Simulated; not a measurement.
# How long does r²SCAN take for Rb2NaSbBr6?

The system is a crystal of composition Rb2NaSbBr6. A relaxation of cell and atoms at the r²SCAN level (10 atoms, 4×4×4 k mesh) needed 48 s, on 2 threads of an Arm Neoverse V2.

Starting cell: 10 atoms, space group Fm-3m, edges of 7.951 Å, angles of 60°, 35.55 Å³ per atom. Relaxation of cell and atoms, computed with an electronic-structure code. Settings: plane waves to 500 eV with PAW; a 4×4×4 k mesh; no spin polarisation. r²SCAN took 48 s on 2 threads of an Arm Neoverse V2. Result: relaxed volume 35.75 Å³/atom, gap 2.79 eV.

Starting cell: 10 atoms, space group Fm-3m, edges of 8.105 Å, angles of 60°, 37.65 Å³ per atom. Relaxation of cell and atoms, run with an electronic-structure code. Settings: plane waves to 420 eV with PAW; a 4×4×4 k mesh; no spin polarisation. PBEsol took 66 s on 2 threads of an Intel Xeon at 2.5 GHz (Skylake/Cascade Lake). Result: relaxed volume 35.24 Å³/atom, gap 2.40 eV.

The r²SCAN run was launched with `dft run input.yaml --threads 2 --pin off --max-ram 5120MiB --backend cpu --events-out ev --progress --plain --runs-dir out`.

Times are wall-clock times, each measured once on a host shared with other jobs, which makes it rough. The times of the program are those of a development build of December 2026. Gaps are read on the k mesh, which can miss the band edges. Results belong to these settings; their convergence is not shown here.
